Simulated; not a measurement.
# The cost of calculations on SnNH7O

SnNH7O has 10 atoms, and is taken here as neutral and with spin multiplicity 1. A run at the CCSD(T)/def2-TZVPP level (210 basis functions) finished in 69 s, on 4 threads of an Arm Neoverse V2. Every run below took under five minutes.

Neighbour distances: Sn–N 2.06 Å, Sn–H 1.70 to 1.72 Å, O–H 0.96 to 0.98 Å, N–H 1.01 Å. No bond of normal length joins SnNH5 and H2O, which come within 1.90 Å. The geometry need not be a minimum. Single points, run with an electronic-structure code. Settings: core potential. Each run used 4 threads of an Arm Neoverse V2.

| Method | Basis | Energy (hartree) | Correlation energy (hartree) | HOMO–LUMO gap (eV) | Wall time | Notes |
| --- | --- | --- | --- | --- | --- | --- |
| BLYP-D4 | def2-TZVPP (210 functions) | −348.44832 | – | – | 1.2 s |  |
| PBE-D4 | def2-TZVPP (210 functions) | −348.37694 | – | – | 1.1 s |  |
| B97M-V | def2-TZVPP (210 functions) | −348.50569 | – | – | 4.7 s |  |
| r²SCAN-D4 | def2-TZVPP (210 functions) | −348.54382 | – | – | 2.2 s |  |
| B3LYP-D4 | def2-TZVPP (210 functions) | −348.62732 | – | – | 1.4 s |  |
| PBE0-D4 | def2-TZVPP (210 functions) | −348.39385 | – | 7.32 | 1.5 s |  |
| ωB97M-V | def2-TZVPP (210 functions) | −348.42103 | – | – | 4.6 s |  |
| PBE-QIDH | def2-TZVPP (210 functions) | −348.17963 | – | – | 2.9 s | 6 frozen orbitals |
| MP2 | def2-QZVPP (406 functions) | −347.87047 | −1.08011 | – | 9.5 s | 6 frozen orbitals |
| RPA@PBE | def2-TZVPP (210 functions) | −348.02423 | −1.28751 | – | 3.5 s | 6 frozen orbitals |
| CCSD(T) | def2-TZVPP (210 functions) | −347.66059 | −0.87909 | – | 69 s | 6 frozen orbitals |

On like hardware and at like settings, PBE-QIDH/def2-TZVPP took about 2.6 times as long as PBE-D4/def2-TZVPP, RPA@PBE/def2-TZVPP about 3.2 times and CCSD(T)/def2-TZVPP about 62 times. No ratio to PBE-D4/def2-TZVPP is drawn for MP2/def2-QZVPP, since the runs differ in settings.

The CCSD(T)/def2-TZVPP run was launched with `dft run in.yaml --threads 4 --pin off --events-out ev --progress --plain --max-ram 9574MiB`.

Each time is the wall time of a single run on a host shared with other jobs, which makes it rough. The program was a development build of December 2026, and later builds may differ in speed. Unless noted, its times include a search for a lower state from other starts. Results belong to these settings; their convergence is not shown here.
